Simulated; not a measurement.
Timings for NdS: PBE, r²SCAN and more

The system is a crystal of composition NdS. A run at the r²SCAN level (2 atoms, 8×8×8 k mesh) finished in 2.5 min, on 2 threads of an Arm Neoverse V2.

Cell: 2 atoms, space group R-3m, edges of 4.914 Å, angles of 34.3°, 16.78 Å³ per atom. Single points with forces and stress, run with an electronic-structure code. Settings: an 8×8×8 k mesh.

Method  Basis        Gap (eV)  Pressure (GPa)  Net moment (μB)  Wall time  Hardware                          Notes
LDA+U   PAW, 420 eV  none      24.1            –                2.4 s      2 threads, AMD EPYC 9R45 (Zen 5)  U = 5 eV on Nd; no spin polarisation; also populations
PBE+U   PAW, 420 eV  none      22.3            –                5.3 s      2 threads, Arm Neoverse V2        U = 2 eV on Nd; no spin polarisation; also fields on a grid
r²SCAN  PAW, 500 eV  none      31.1            3.23             2.5 min    2 threads, Arm Neoverse V2        spin-polarised

No ratio to PBE+U is drawn for r²SCAN, since the runs differ in settings.

The r²SCAN run was launched with:
    dft run input.yaml --threads 2 --pin off --max-ram 5632MiB --backend cpu --events-out ev --progress --plain --runs-dir out

Times are wall-clock times, each measured once on a shared host, where other jobs can slow it. The program was a development build of December 2026, and later builds may differ in speed. With spin, its times can include a search for a lower state. Some runs may not have reached the lowest state. The results hold for the settings shown, and need not be converged.
